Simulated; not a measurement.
# Na: results and run times by method

The system is a periodic cell of composition Na. A run at the r²SCAN level (1 atom, 20×20×20 k mesh) finished in 2.6 min, on 1 thread of an Intel Xeon at 2.5 GHz (Skylake/Cascade Lake).

Cell: 1 atom, edges of 3.634 Å, angles of 109°, 109° and 110.3°, 36.93 Å³ per atom. Single points with forces, stress, bands on a path, DOS, Bader charges, populations and fields on a grid, run with an electronic-structure code. Settings: a 20×20×20 k mesh; no spin polarisation. Each one ran with 1 thread of an Intel Xeon at 2.5 GHz (Skylake/Cascade Lake).
- PBE (plane waves to 420 eV with PAW): 77 s; no gap, pressure 0.0 GPa
- r²SCAN (plane waves to 500 eV with PAW): 2.6 min; no gap, pressure 0.2 GPa

No ratio is drawn from the two times, since the runs differ in settings.

Starting cell: 1 atom, space group I4/mmm, edges of 3.627 Å, angles of 107.6°, 107.6° and 113.2°, 36.61 Å³ per atom. Relaxation of cell and atoms, run with an electronic-structure code. Settings: plane waves to 500 eV with PAW; a 14×14×14 k mesh; no spin polarisation. r²SCAN took 52 s on 1 thread of an Arm Neoverse V2. Result: relaxed volume 37.74 Å³/atom, no gap.

The r²SCAN (single point) run was launched with `dft run input.yaml --threads 1 --pin off --max-ram 2560MiB --backend cpu --events-out ev --progress --plain --runs-dir out`.

Each time is the wall time of a single run on a host shared with other jobs, which makes it rough. The times of the program are those of a development build of December 2026. Results belong to these settings; their convergence is not shown here.
